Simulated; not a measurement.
# How long does CAM-B3LYP take for C2H9F2NOSi2?

C2H9F2NOSi2 has 17 atoms, and is taken here as neutral and with spin multiplicity 1. A geometry optimisation at the CAM-B3LYP/STO-3G level (57 basis functions) took 2.4 min, on 1 thread of an Intel Xeon 6975P-C (Granite Rapids).

Neighbour distances at the start include: Si–F 1.59 Å, Si–O 1.68 Å, Si–N 1.82 Å, C–N 1.47 Å. Geometry optimisation, run with an electronic-structure code. Settings: STO-3G (57 functions). CAM-B3LYP took 2.4 min on 1 thread of an Intel Xeon 6975P-C (Granite Rapids). Result: energy −977.82723 hartree, dipole 0.58 D.

Neighbour distances at the start include: Si–F 1.59 Å, Si–O 1.68 Å, Si–N 1.82 Å, C–N 1.47 Å. Geometry optimisation, computed with an electronic-structure code. Settings: STO-3G (57 functions). r²SCAN took 6.9 min on 1 thread of an Arm Neoverse V1. Result: energy −977.87387 hartree, dipole 1.01 D.

The CAM-B3LYP run was launched with `dft run input.yaml --threads 1 --pin off --max-ram 2048MiB --backend cpu --events-out ev --progress --plain --runs-dir out`.

Times are wall-clock times, each measured once on a shared host, where other jobs can slow it. The times of the program are those of a development build of December 2026. Unless noted, its times include a search for a lower state from other starts. The results hold for the settings shown, and need not be converged.
